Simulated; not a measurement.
# Ge3Si5C8 at 2 levels of theory: results, times and hardware

The system is a periodic cell of composition Ge3Si5C8. A run at the HSE06+SOC level (128 atoms, 1×1×1 k mesh) finished in 6.7 min, on one NVIDIA GB200 GPU and 8 threads of an Arm Neoverse V2.

Cell: 128 atoms, space group P1, edges of 12.543 Å, angles of 60°, 10.90 Å³ per atom. Single point with forces, populations and analysis of states, run with an electronic-structure code. Settings: plane waves to 420 eV with PAW; a 1×1×1 k mesh; noncollinear spin. HSE06+SOC took 6.7 min on one NVIDIA GB200 GPU and 8 threads of an Arm Neoverse V2. Result: gap 2.29 eV, largest force 0.153 eV/Å.

Starting cell: 128 atoms, space group P1, edges of 12.547 Å, angles of 60°, 10.91 Å³ per atom. Relaxation of the atoms and part of the cell, run with an electronic-structure code. Further output: populations. Settings: plane waves to 420 eV with PAW; a 1×1×1 shifted k mesh; no spin polarisation. PBEsol took 6.1 s on one NVIDIA GB200 GPU and 8 threads of an Arm Neoverse V2. Result: relaxed volume 10.90 Å³/atom, gap 2.30 eV.

The HSE06+SOC run was launched with `dft run in.yaml --threads 8 --pin off --max-ram 118750MiB --runs-dir r --events-out ev --progress --plain --backend cuda --devices 0, --max-vram 170GiB`.

Times are wall-clock times, each measured once on a shared host, where other jobs can slow it. Other jobs may have used the GPU too. The times of the program are those of a development build of December 2026. With spin, its times can include a search for a lower state. Gaps are read on the k mesh, which can miss the band edges. Results belong to these settings; their convergence is not shown here.
